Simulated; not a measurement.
# What HF and r²SCAN cost for C6H6O2

C6H6O2 (SMILES C=C=CC(=O)OC=C) has 14 atoms, and is taken here as neutral and with spin multiplicity 1. A run at the r²SCAN-D4/def2-SVP level (142 basis functions) needed 1.5 s, on 4 threads of an Arm Neoverse V2. Every run below took under ten seconds.

Neighbour distances: C–O 1.20 to 1.37 Å, C–C 1.29 to 1.47 Å, C–H 1.07 to 1.08 Å. Single points, computed with an electronic-structure code. Each one ran with 4 threads of an Arm Neoverse V2.

| Method | Basis | Energy (hartree) | Wall time | Notes |
| --- | --- | --- | --- | --- |
| r²SCAN-D4 | def2-SVP (142 functions) | −382.12110 | 1.5 s | no search from other starts |
| HF | STO-3G (46 functions) | −375.45130 | 0.14 s |  |

No cost ratio is given, since the runs differ in settings.

The r²SCAN-D4/def2-SVP run was launched with `dft run input.yaml --threads 4 --pin off --max-ram 8700MiB --events-out events.jsonl --progress --plain --runs-dir runs`.

Times are wall-clock times, each measured once on a shared host, where other jobs can slow it. The times of the program are those of a development build of December 2026. Unless noted, its times include a search for a lower state from other starts. Results belong to these settings; their convergence is not shown here.
